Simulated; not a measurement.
# The cost of calculations on C2H9AlOSe

C2H9AlOSe (SMILES [CH3][Al-]([CH3])([OH])[SeH2+]) has 14 atoms, and is taken here as neutral and with spin multiplicity 1. A run at the CCSD(T)/def2-SVP level (137 basis functions) took 18 s, on 4 threads of an Arm Neoverse V2. Every run below took under a minute.

Neighbour distances include: Al–Se 2.77 Å, Al–O 1.72 Å, Al–C 1.96 to 1.97 Å, Se–H 1.47 Å. Single points, computed with an electronic-structure code. Each run used 4 threads of an Arm Neoverse V2.

| Method | Basis | Energy (hartree) | Correlation energy (hartree) | HOMO–LUMO gap (eV) | Dipole (D) | Wall time | Notes |
| --- | --- | --- | --- | --- | --- | --- | --- |
| BLYP-D4 | def2-TZVPP (309 functions) | −2800.97889 | – | 4.25 | – | 3.1 s |  |
| revPBE-D4 | def2-TZVPP (309 functions) | −2800.71010 | – | 4.30 | – | 3.1 s |  |
| B97M-V | def2-TZVPP (309 functions) | −2800.47231 | – | 4.81 | – | 14 s |  |
| r²SCAN-D4 | def2-TZVPP (309 functions) | −2800.86526 | – | 4.80 | 3.22 | 7.5 s | also forces |
| HSE06-D4 | def2-TZVPP (309 functions) | −2800.40060 | – | 5.73 | – | 6.0 s |  |
| PBE0-D4 | def2-TZVPP (309 functions) | −2800.41330 | – | 6.52 | – | 5.5 s |  |
| ωB97X-V | def2-TZVPP (309 functions) | −2800.67867 | – | 11.05 | – | 12 s |  |
| PBE-QIDH | def2-TZVPP (309 functions) | −2799.98297 | – | – | – | 8.5 s | 17 frozen orbitals |
| MP2 | def2-TZVPP (309 functions) | −2798.72978 | −0.98176 | – | – | 6.0 s | 17 frozen orbitals |
| RPA@PBE | def2-TZVPP (309 functions) | −2799.28874 | −1.60289 | – | – | 8.5 s | 17 frozen orbitals |
| CCSD(T) | def2-SVP (137 functions) | −2798.05607 | −0.87733 | – | – | 18 s | 17 frozen orbitals |

At the same numerical settings on the same kind of machine, PBE-QIDH/def2-TZVPP took about 2.8 times as long as BLYP-D4/def2-TZVPP, MP2/def2-TZVPP about 2.0 times and RPA@PBE/def2-TZVPP about 2.8 times. No ratio to BLYP-D4/def2-TZVPP is drawn for r²SCAN-D4/def2-TZVPP or CCSD(T)/def2-SVP, since the runs differ in settings.

The CCSD(T)/def2-SVP run was launched with `dft run in.yaml --threads 4 --pin off --events-out ev --progress --plain --max-ram 11315MiB`.

Times are wall-clock times, each measured once on a host shared with other jobs, which makes it rough. The program was a development build of December 2026, and later builds may differ in speed. Unless noted, its times include a search for a lower state from other starts. Results belong to these settings; their convergence is not shown here.
